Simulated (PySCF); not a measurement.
# C9H12: results and run times by method

C9H12 (SMILES C#CC(C)CC(C)C#C) has 21 atoms, and is taken here as neutral and with spin multiplicity 1. An NMR calculation at the PBE0/pcSseg-1 level (213 basis functions) finished in 30 s in PySCF, on 1 thread of an Arm Neoverse V2.

Neighbour distances: C–C 1.20 to 1.54 Å, C–H 1.05 to 1.10 Å. NMR calculation, run with PySCF 2.14.0 (with in-house routines). Settings: pcSseg-1 (213 functions); density fitting. PBE0 took 30 s on 1 thread of an Arm Neoverse V2. Result: mean C shielding 132.3 ppm, mean H shielding 30.11 ppm, HOMO–LUMO gap 8.65 eV.

The geometry is the same as above. Single point, computed with PySCF 2.14.0 (with in-house routines). Settings: cc-pVDZ (186 functions); density fitting; continuum solvent, acetonitrile. revPBE took 13 s on 1 thread of an Arm Neoverse V2. Result: energy −349.95719 hartree, HOMO–LUMO gap 6.67 eV, dipole 1.11 D.

Each time is the wall time of a single run on a shared host, where other jobs can slow it. Results belong to these settings; their convergence is not shown here.
